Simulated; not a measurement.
# Timings for Nb2O4: LDA, RPA@PBE and more

Nb2O4 has 6 atoms, and is taken here with a charge of −1 and with spin multiplicity 2. A run at the RPA@PBE/def2-TZVPD level (240 basis functions) took 12 s, on 4 threads of an Intel Xeon at 2.6 GHz, building on an earlier run.

Neighbour distances: Nb–Nb 2.65 Å, Nb–O 1.73 to 2.29 Å, O–O 1.44 Å. Single points, computed with an electronic-structure code. Settings: unrestricted; no search from other starts. Each run used 4 threads of an Intel Xeon at 2.6 GHz.

| Method | Basis | Energy (hartree) | Correlation energy (hartree) | Wall time | Notes |
| --- | --- | --- | --- | --- | --- |
| LDA | def2-TZVPD (240 functions) | −412.79897 | – | 7.0 s | core potential; started from an earlier run |
| revPBE-D4 | def2-TZVPD (240 functions) | −415.14136 | – | 5.5 s | core potential; started from an earlier run |
| r²SCAN-D4 | def2-TZVPD (240 functions) | −415.02288 | – | 11 s | core potential; started from an earlier run |
| HF | STO-3G (74 functions) | −7727.37266 | – | 3.0 s |  |
| PBE0-D4 | def2-TZVPD (240 functions) | −414.74160 | – | 11 s | core potential; started from an earlier run |
| MP2 | def2-TZVPD (240 functions) | −414.07064 | −1.71136 | 8.0 s | 4 frozen orbitals; core potential; started from an earlier run |
| RPA@PBE | def2-TZVPD (240 functions) | −414.73268 | −2.55993 | 12 s | 4 frozen orbitals; core potential; started from an earlier run |

No ratio to LDA/def2-TZVPD is drawn for the higher levels, because of a start from an earlier run. The highest filled level lies above zero in at least one run, where the extra charge is then held only by the finite basis. ⟨S²⟩ of the unrestricted determinant reaches 2.36, against 0.75 for a pure spin state.

The RPA@PBE/def2-TZVPD run was launched with `dft run in.yaml --threads 4 --pin off --events-out ev --progress --plain --max-ram 4787MiB`.

Each time is the wall time of a single run on a host shared with other jobs, which makes it rough. The times of the program are those of a development build of December 2026. The results hold for the settings shown, and need not be converged.
